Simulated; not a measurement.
# What PBE and RPA@PBE cost for Si2Te4

Si2Te4 has 6 atoms, and is taken here with a charge of −1 and with spin multiplicity 2. A run at the RPA@PBE/def2-SVPD level (188 basis functions) finished in 19 s, on 4 threads of an Arm Neoverse V1, building on an earlier run. Every run below took under a minute.

Neighbour distances: Te–Te 3.27 Å, Si–Te 2.38 to 2.57 Å. Single points, computed with an electronic-structure code. Settings: unrestricted; no search from other starts. Hardware for each run: 4 threads of an Arm Neoverse V1.

| Method | Basis | Energy (hartree) | Correlation energy (hartree) | Wall time | Notes |
| --- | --- | --- | --- | --- | --- |
| LDA | def2-SVP (140 functions) | −1647.27425 | – | 1.8 s | core potential; started from an earlier run |
| PBE-D4 | def2-SVP (140 functions) | −1650.81040 | – | 4.3 s | core potential; started from an earlier run; also forces |
| r²SCAN-D4 | def2-SVP (140 functions) | −1651.47946 | – | 11 s | core potential; started from an earlier run |
| HF | STO-3G (126 functions) | −26759.84205 | – | 11 s |  |
| PBE0-D4 | def2-SVP (140 functions) | −1650.92081 | – | 5.5 s | core potential; started from an earlier run |
| ωB97X-V | def2-SVP (140 functions) | −1650.90581 | – | 22 s | core potential; started from an earlier run |
| B2PLYP | def2-SVP (140 functions) | −1649.71313 | – | 10 s | 26 frozen orbitals; core potential; started from an earlier run |
| MP2 | def2-SVPD (188 functions) | −1646.52890 | −0.67670 | 15 s | 26 frozen orbitals; core potential; started from an earlier run |
| RPA@PBE | def2-SVPD (188 functions) | −1646.85807 | −1.08311 | 19 s | 26 frozen orbitals; core potential; started from an earlier run |

No ratio to PBE-D4/def2-SVP is drawn for the higher levels, since the runs differ in settings. The highest filled level lies above zero in at least one run, where the extra charge is then held only by the finite basis.

The RPA@PBE/def2-SVPD run was launched with `dft run in.yaml --threads 4 --pin off --events-out ev --progress --plain --max-ram 4787MiB`.

Each time is the wall time of a single run on a host shared with other jobs, which makes it rough. The program was a development build of December 2026, and later builds may differ in speed. The results hold for the settings shown, and need not be converged.
